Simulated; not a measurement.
# NSO at 3 levels of theory: results, times and hardware

NSO (SMILES N#S#[O+]) has 3 atoms, and is taken here with a charge of +1 and with spin multiplicity 1. A run at the PBE0/def2-TZVPD level (123 basis functions) took 2.1 s, on 1 thread of an Arm Neoverse V1. Every run below took under ten seconds.

Neighbour distances: S–O 1.39 Å, N–S 1.41 Å. Single points, computed with an electronic-structure code. Each one ran with 1 thread of an Intel Xeon at 2.5 GHz (Skylake/Cascade Lake).
- r²SCAN-D4 (def2-SVP, 46 functions; no search from other starts): 4.4 s; energy −527.30474 hartree
- HF (STO-3G, 19 functions): 0.67 s; energy −520.10179 hartree

No cost ratio is given, since the runs differ in settings. A busy host probably lengthened the run of r²SCAN-D4/def2-SVP.

Another geometry was used too. Neighbour distances: S–O 1.49 Å, N–S 1.54 Å. Single point, run with an electronic-structure code. Settings: def2-TZVPD (123 functions). PBE0 took 2.1 s on 1 thread of an Arm Neoverse V1. Result: energy −527.39732 hartree.

The PBE0/def2-TZVPD run was launched with `dft run input.yaml --threads 1 --pin off --max-ram 2610MiB --events-out events.jsonl --progress --plain --runs-dir runs`.

Each time is the wall time of a single run on a shared host, where other jobs can slow it. The times of the program are those of a development build of December 2026. Unless noted, its times include a search for a lower state from other starts. Results belong to these settings; their convergence is not shown here.
